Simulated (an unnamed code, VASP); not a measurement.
MgHg2O3 at 2 levels of theory: results, times and hardware

The system is a crystal of composition MgHg2O3. A relaxation of cell and atoms at the r²SCAN+rVV10 level (6 atoms, 8×8×8 k mesh) took 2.5 min in the unnamed code, on 2 threads of an AMD EPYC 7R13 (Zen 3).

Starting cell: 6 atoms, space group Immm, edges of 6.189 Å, angles of 148.8°, 140° and 51.6°, 13.11 Å³ per atom. Relaxation of cell and atoms, computed with the unnamed code. Settings: plane waves to 500 eV with PAW; an 8×8×8 k mesh; no spin polarisation. r²SCAN+rVV10 took 2.5 min on 2 threads of an AMD EPYC 7R13 (Zen 3). Result: relaxed volume 12.96 Å³/atom, no gap.

The cell is the same as at the start above. Single point with forces and stress, computed with VASP 6.6.1. Settings: plane waves to 600 eV with PAW (Hg, Mg, O); an 8×8×8 k mesh; no spin polarisation; PBEsol. Result: no gap, pressure 1.0 GPa, largest force 0.084 eV/Å.

The r²SCAN+rVV10 run was launched with:
    dft run input.yaml --threads 2 --pin off --max-ram 29491MiB --backend cpu --events-out ev --progress --plain --runs-dir out

Times are wall-clock times, each measured once on a shared host, where other jobs can slow it. The unnamed code was a development build of December 2026, and later builds may differ in speed. The results hold for the settings shown, and need not be converged.
